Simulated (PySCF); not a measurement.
Timings for C5H9NOSe: CAM-B3LYP and PBE0

C5H9NOSe (SMILES C=C(NC(C)=O)[Se]C) has 17 atoms, and is taken here as neutral and with spin multiplicity 1. An NMR calculation at the PBE0/pcSseg-1 level (205 basis functions) needed 39 s in PySCF, on 1 thread of an Arm Neoverse V1. Every run below took under five minutes.

Neighbour distances include: C–Se 1.90 to 1.94 Å, C–O 1.21 Å, C–N 1.38 to 1.40 Å, C–C 1.35 to 1.51 Å. TDDFT calculation with polarisability, run with PySCF 2.14.0 (with in-house routines). Settings: def2-SVPD (256 functions); density fitting; continuum solvent, tetrahydrofuran. CAM-B3LYP (6 singlets) took 73 s on 1 thread of an Arm Neoverse V1. Result: lowest singlet excitation 4.59 eV, HOMO–LUMO gap 7.75 eV.

The geometry is the same as above. NMR calculation, run with PySCF 2.14.0 (with in-house routines). Settings: pcSseg-1 (205 functions); density fitting; continuum solvent, tetrahydrofuran. PBE0 took 39 s on 1 thread of an Arm Neoverse V1. Result: mean C shielding 90.7 ppm, mean H shielding 27.95 ppm, HOMO–LUMO gap 5.53 eV.

Each time is the wall time of a single run on a shared host, where other jobs can slow it. Results belong to these settings; their convergence is not shown here.
